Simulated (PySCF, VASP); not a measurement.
# GaSiH3ClF at 3 levels of theory: results, times and hardware

The system is GaSiH3ClF in a periodic box. A run at the G₀W₀@PBE0 level (7 atoms, 1×1×1 k mesh) needed 33 s in PySCF, on 2 threads of an Intel Xeon at 2.7 GHz, building on an earlier run.

Cell: 7 atoms, edges of 14.000, 14.000 and 12.000 Å, angles of 90°. Single points, computed with PySCF 2.14.0. Settings: Gaussian basis def2-svp (all-electron); a 1×1×1 k mesh; no spin polarisation; integrals read from an earlier run. Each one ran with 2 threads of an Intel Xeon at 2.7 GHz.

| Method | Gap (eV) | Correlation energy (eV/atom) | Wall time | Notes |
| --- | --- | --- | --- | --- |
| RPA@PBE | – | −3.765 | 54 s | 20 frozen bands; time includes a second solve with a finite-size correction |
| G₀W₀@PBE0 | 10.13 | – | 33 s | 20 frozen bands |

No ratio is drawn from the two times, because of a start from an earlier run. The 10.13 eV of G₀W₀@PBE0 is a quasiparticle gap; its starting point has 6.77 eV.

Cell: 7 atoms, edges of 14.000, 14.000 and 12.000 Å, angles of 90°. Its atoms' positions may differ from those above. Single point with forces and stress, computed with VASP 6.6.1. Settings: plane waves to 520 eV with PAW (Cl, F, Ga_d, H, Si); a 1×1×1 k mesh; no spin polarisation. PBE result: gap 4.80 eV, largest force 0.591 eV/Å.

The forces show that the atoms are well away from equilibrium.

The G₀W₀@PBE0 run was launched with `OMP_NUM_THREADS=2 python -u run.py > log`.

Each time is the wall time of a single run on a host shared with other jobs, which makes it rough. Gaps lie between the cell's highest filled and lowest empty level on the k mesh. Results belong to these settings; their convergence is not shown here.
